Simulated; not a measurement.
Timings for C3H9FO2Si2: r²SCAN, CCSD(T) and more

C3H9FO2Si2 (SMILES CC1O[SiH2]OC[SiH]1F) has 17 atoms, and is taken here as neutral and with spin multiplicity 1. A run at the CCSD(T)/def2-SVP level (165 basis functions) finished in 70 s, on 4 threads of an Arm Neoverse V1. Every run below took under five minutes.

Neighbour distances include: Si–F 1.65 Å, Si–O 1.68 Å, Si–C 1.91 Å, C–O 1.44 to 1.45 Å. Single points, computed with an electronic-structure code. Each one ran with 4 threads of an Arm Neoverse V1.

Method   Basis                       Energy (hartree)  Correlation energy (hartree)  Wall time  Notes
MP2      def2-TZVPP (396 functions)  −947.65790        −1.46829                      15 s       16 frozen orbitals
CCSD(T)  def2-SVP (165 functions)    −946.78673        −1.25887                      70 s       16 frozen orbitals

No cost ratio is given, since the runs differ in settings.

Another geometry was used too. Neighbour distances include: Si–F 1.62 Å, Si–O 1.62 to 1.63 Å, Si–C 1.91 to 1.92 Å, C–O 1.41 to 1.42 Å. Single point, run with an electronic-structure code. Settings: def2-SVP (165 functions); no search from other starts. r²SCAN-D4 took 3.0 s on 4 threads of an Arm Neoverse V1. Result: energy −948.42090 hartree.

The CCSD(T)/def2-SVP run was launched with:
    dft run input.yaml --threads 4 --pin off --max-ram 7830MiB --events-out events.jsonl --progress --plain --runs-dir runs

Times are wall-clock times, each measured once on a shared host, where other jobs can slow it. The times of the program are those of a development build of December 2026. Unless noted, its times include a search for a lower state from other starts. Results belong to these settings; their convergence is not shown here.
